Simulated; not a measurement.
What HF and r²SCAN cost for C5H7BCl2

C5H7BCl2 (SMILES C=CCC(=C)B(Cl)Cl) has 15 atoms, and is taken here as neutral and with spin multiplicity 1. A run at the r²SCAN-D4/def2-SVP level (155 basis functions) needed 2.7 s, on 4 threads of an Arm Neoverse V1. Every run below took under ten seconds.

Neighbour distances: B–Cl 1.72 Å, C–C 1.32 to 1.51 Å, B–C 1.56 Å, C–H 1.08 to 1.09 Å. Single points, run with an electronic-structure code. Each one ran with 4 threads of an Arm Neoverse V1.

Method     Basis                     Energy (hartree)  Wall time  Notes
r²SCAN-D4  def2-SVP (155 functions)  −1139.40142       2.7 s      no search from other starts
HF         STO-3G (55 functions)     −1124.65103       0.26 s

No cost ratio is given, since the runs differ in settings.

The r²SCAN-D4/def2-SVP run was launched with:
    dft run input.yaml --threads 4 --pin off --max-ram 7830MiB --events-out events.jsonl --progress --plain --runs-dir runs

Times are wall-clock times, each measured once on a host shared with other jobs, which makes it rough. The program was a development build of December 2026, and later builds may differ in speed. Unless noted, its times include a search for a lower state from other starts. The results hold for the settings shown, and need not be converged.
